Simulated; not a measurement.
# Si3H3ClF: results and run times by method

Si3H3ClF (SMILES F[SiH2][Si](=[SiH+])Cl) has 8 atoms, and is taken here with a charge of +1 and with spin multiplicity 1. A run at the r²SCAN-D4/def2-SVP level (101 basis functions) took 1.0 s, on 2 threads of an Intel Xeon 6975P-C (Granite Rapids).

Neighbour distances: Si–Cl 2.02 Å, Si–Si 2.33 to 2.40 Å, Si–F 1.61 Å, Si–H 1.46 to 1.50 Å. Single points, computed with an electronic-structure code. Each one ran with 2 threads of an Intel Xeon 6975P-C (Granite Rapids).
- r²SCAN-D4 (def2-SVP, 101 functions; no search from other starts): 1.0 s; energy −1429.39975 hartree, HOMO–LUMO gap 1.82 eV
- HF (STO-3G, 44 functions): 0.16 s; energy −1411.00221 hartree

No cost ratio is given, since the runs differ in settings.

The r²SCAN-D4/def2-SVP run was launched with `dft run input.yaml --threads 2 --pin off --max-ram 4350MiB --events-out events.jsonl --progress --plain --runs-dir runs`.

Each time is the wall time of a single run on a shared host, where other jobs can slow it. The program was a development build of December 2026, and later builds may differ in speed. Unless noted, its times include a search for a lower state from other starts. The results hold for the settings shown, and need not be converged.
